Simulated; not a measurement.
# Ga12P12H: results and run times by method

The system is a supercell of composition Ga12P12H with a charge of −1 per cell. A run at the HSE06 level (25 atoms, 1×1×1 shifted k mesh) finished in 6.9 s, on one NVIDIA H100 GPU and 4 threads of an AMD EPYC 7R13 (Zen 3). Every run below took under a minute.

Cell: 25 atoms, edges of 7.691, 7.691 and 11.537 Å, angles of 60°, 19.30 Å³ per atom. Single points with forces, populations and analysis of states, computed with an electronic-structure code. Settings: a 1×1×1 shifted k mesh; no spin polarisation; symmetry off.
- r²SCAN (plane waves to 500 eV with PAW): 15 s on 4 threads of an AMD EPYC 7R13 (Zen 3); gap 2.21 eV, largest force 0.248 eV/Å
- HSE06 (plane waves to 420 eV with PAW): 6.9 s on one NVIDIA H100 GPU and 4 threads of an AMD EPYC 7R13 (Zen 3); largest force 0.141 eV/Å

No cost ratio is given, since the runs differ in hardware and settings. At one k point in this cell, the results of HSE06 may be off.

The HSE06 run was launched with `dft run in.yaml --threads 4 --pin off --max-ram 42750MiB --runs-dir r --events-out ev --progress --plain --backend cuda --devices 0, --max-vram 37GiB`.

Times are wall-clock times, each measured once on a shared host, where other jobs can slow it. Other jobs may have used the GPU too. The program was a development build of December 2026, and later builds may differ in speed. Gaps lie between the cell's highest filled and lowest empty level on the k mesh. The 1×1×1 mesh is coarse, and a denser one would cost more. The results hold for the settings shown, and need not be converged.
